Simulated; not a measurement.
# Timings for C3H9ISn: r²SCAN and PBE0-DH

C3H9ISn (SMILES [CH3][Sn]([CH3])([CH3])[I]) has 14 atoms, and is taken here as neutral and with spin multiplicity 3, which need not be its ground state. A run at the PBE0-DH/x2c-TZVPPall level (339 basis functions) finished in 2.5 min, on one NVIDIA H100 GPU and 2 threads of an AMD EPYC 7R13 (Zen 3). Every run below took under five minutes.

Neighbour distances: Sn–I 2.71 Å, Sn–C 2.14 Å, C–H 1.09 Å. Single point, computed with an electronic-structure code. Settings: x2c-TZVPPall (339 functions); unrestricted. PBE0-DH (39 frozen orbitals) took 2.5 min on one NVIDIA H100 GPU and 2 threads of an AMD EPYC 7R13 (Zen 3). Result: energy −13410.91921 hartree.

Another geometry was used too. Neighbour distances: Sn–I 2.69 Å, Sn–C 2.20 Å, C–H 1.08 Å. Single point, run with an electronic-structure code. Settings: def2-SVP (139 functions); unrestricted; no search from other starts; core potential. r²SCAN-D4 took 12 s on 2 threads of an Arm Neoverse V1. Result: energy −631.62608 hartree.

The PBE0-DH/x2c-TZVPPall run was launched with `dft run in.yaml --threads 2 --pin off --events-out ev --progress --plain --max-ram 32768MiB --backend cuda --devices 0, --max-vram 18GiB`.

Each time is the wall time of a single run on a host shared with other jobs, which makes it rough. Other jobs may have used the GPU too. The program was a development build of December 2026, and later builds may differ in speed. Unless noted, its times include a search for a lower state from other starts. The results hold for the settings shown, and need not be converged.
